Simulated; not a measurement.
# In2N2H4I4 at 3 levels of theory: results, times and hardware

In2N2H4I4 has 12 atoms, and is taken here as neutral and with spin multiplicity 3, which need not be its ground state. A run at the PBE0-D4/def2-SVP level (204 basis functions) took 37 s, on 4 threads of an Intel Xeon Platinum 8259CL (Cascade Lake).

Neighbour distances: In–I 2.68 Å, In–In 3.30 Å, In–N 2.21 Å, N–H 1.02 Å. Single points, run with an electronic-structure code. Settings: def2-SVP (204 functions); unrestricted; no search from other starts; core potential. Hardware for each run: 4 threads of an Intel Xeon Platinum 8259CL (Cascade Lake).

| Method | Energy (hartree) | Wall time | Notes |
| --- | --- | --- | --- |
| PBE-D4 | −1682.92296 | 24 s | started from an earlier run |
| r²SCAN-D4 | −1683.63353 | 57 s | started from an earlier run |
| PBE0-D4 | −1683.01629 | 37 s |  |

No ratio to PBE-D4 is drawn for r²SCAN-D4 or PBE0-D4, because of different settings or a start from an earlier run.

The PBE0-D4 run was launched with `dft run in.yaml --threads 4 --pin off --events-out ev --progress --plain --max-ram 6963MiB`.

Each time is the wall time of a single run on a host shared with other jobs, which makes it rough. The times of the program are those of a development build of December 2026. Results belong to these settings; their convergence is not shown here.
